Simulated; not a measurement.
# What HF and r²SCAN cost for CH4OSb

CH4OSb (SMILES O[CH2][SbH]) has 7 atoms, and is taken here as neutral and with spin multiplicity 2. A run at the r²SCAN-D4/def2-SVP level (74 basis functions) finished in 3.9 s, on 1 thread of an Arm Neoverse V1.

Neighbour distances include: C–Sb 2.22 Å, C–O 1.40 Å, Sb–H 1.72 Å, O–H 0.96 Å. Single points, run with an electronic-structure code. Settings: unrestricted. Each run used 1 thread of an Arm Neoverse V1.
- r²SCAN-D4 (def2-SVP, 74 functions; no search from other starts; core potential): 3.9 s; energy −355.87320 hartree
- HF (STO-3G, 41 functions): 0.62 s; energy −6364.89611 hartree

No ratio is drawn from the two times, since the runs differ in settings.

The r²SCAN-D4/def2-SVP run was launched with `dft run input.yaml --threads 1 --pin off --max-ram 2610MiB --events-out events.jsonl --progress --plain --runs-dir runs`.

Times are wall-clock times, each measured once on a shared host, where other jobs can slow it. The times of the program are those of a development build of December 2026. Unless noted, its times include a search for a lower state from other starts. Results belong to these settings; their convergence is not shown here.
